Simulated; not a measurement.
# CH6MgSi at 6 levels of theory: results, times and hardware

CH6MgSi has 9 atoms, and is taken here as neutral and with spin multiplicity 1. A run at the CCSD(T)/def2-TZVPP level (189 basis functions) needed 61 s, on 2 threads of an Arm Neoverse V1.

Neighbour distances include: Mg–Si 2.55 Å, Si–C 1.72 Å, Si–H 1.49 Å, Mg–H 1.70 Å. No bond of normal length joins CH4MgSi and H2, which come within 2.47 Å. Single points, run with an electronic-structure code. Settings: def2-TZVPP (189 functions). Each run used 2 threads of an Arm Neoverse V1.
- PBE-D4: 2.3 s; energy −530.87871 hartree
- r²SCAN-D4: 4.1 s; energy −531.13011 hartree
- B3LYP-D4: 2.6 s; energy −531.27591 hartree
- PBE0-D4: 2.9 s; energy −530.93078 hartree, HOMO–LUMO gap 4.55 eV
- ωB97M-V: 9.5 s; energy −531.13608 hartree
- CCSD(T) (7 frozen orbitals): 61 s; energy −530.41397 hartree, correlation energy −0.59354 hartree

On like hardware and at like settings, r²SCAN-D4 took about 1.8 times as long as PBE-D4, ωB97M-V about 4.2 times and CCSD(T) about 27 times.

The CCSD(T) run was launched with `dft run in.yaml --threads 2 --pin off --events-out ev --progress --plain --max-ram 4352MiB`.

Times are wall-clock times, each measured once on a shared host, where other jobs can slow it. The program was a development build of December 2026, and later builds may differ in speed. Unless noted, its times include a search for a lower state from other starts. Results belong to these settings; their convergence is not shown here.
